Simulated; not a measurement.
Timings for InGaBHO: r²SCAN and PBE0

InGaBHO has 5 atoms, and is taken here as neutral and with spin multiplicity 3, which need not be its ground state. A run at the PBE0/def2-TZVPD level (196 basis functions) finished in 25 s, on 1 thread of an Intel Xeon 6975P-C (Granite Rapids). Every run below took under a minute.

Neighbour distances include: In–Ga 3.02 Å, In–O 2.33 Å, Ga–O 2.30 Å, Ga–B 2.17 Å. Single point, run with an electronic-structure code. Settings: def2-TZVPD (196 functions); unrestricted; core potential. PBE0 took 25 s on 1 thread of an Intel Xeon 6975P-C (Granite Rapids). Result: energy −2215.34464 hartree.

Another geometry was used too. Neighbour distances include: In–Ga 3.19 Å, In–O 2.07 Å, Ga–O 2.13 Å, Ga–B 2.16 Å. Single point, run with an electronic-structure code. Settings: def2-SVP (91 functions); unrestricted; no search from other starts; core potential. r²SCAN-D4 took 5.1 s on 1 thread of an Intel Xeon 6975P-C (Granite Rapids). Result: energy −2215.33109 hartree.

The PBE0/def2-TZVPD run was launched with:
    dft run input.yaml --threads 1 --pin off --max-ram 2610MiB --events-out events.jsonl --progress --plain --runs-dir runs

Times are wall-clock times, each measured once on a host shared with other jobs, which makes it rough. The times of the program are those of a development build of December 2026. Unless noted, its times include a search for a lower state from other starts. Results belong to these settings; their convergence is not shown here.
